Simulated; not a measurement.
# Timings for GaN2H5O: RPBE and PBE0

GaN2H5O (SMILES [NH2][Ga]([NH2])[OH]) has 9 atoms, and is taken here as neutral and with spin multiplicity 3, which need not be its ground state. A run at the PBE0/def2-TZVPD level (213 basis functions) took 29 s, on 2 threads of an Intel Xeon Platinum 8259CL (Cascade Lake). Every run below took under a minute.

Neighbour distances: Ga–O 1.79 Å, Ga–N 1.81 to 1.82 Å, O–H 0.96 Å, N–H 1.01 Å. Single point, computed with an electronic-structure code. Settings: def2-TZVPD (213 functions); unrestricted. PBE0 took 29 s on 2 threads of an Intel Xeon Platinum 8259CL (Cascade Lake). Result: energy −2112.10755 hartree.

Neighbour distances: Ga–O 1.79 Å, Ga–N 1.81 to 1.82 Å, O–H 0.96 Å, N–H 1.01 Å. Single point, computed with an electronic-structure code. Settings: cc-pVTZ-DK (203 functions); unrestricted. RPBE took 13 s on 4 threads of an Arm Neoverse V2. Result: energy −2131.64804 hartree.

The PBE0/def2-TZVPD run was launched with `dft run input.yaml --threads 2 --pin off --max-ram 5220MiB --events-out events.jsonl --progress --plain --runs-dir runs`.

Each time is the wall time of a single run on a host shared with other jobs, which makes it rough. The times of the program are those of a development build of December 2026. Unless noted, its times include a search for a lower state from other starts. The results hold for the settings shown, and need not be converged.
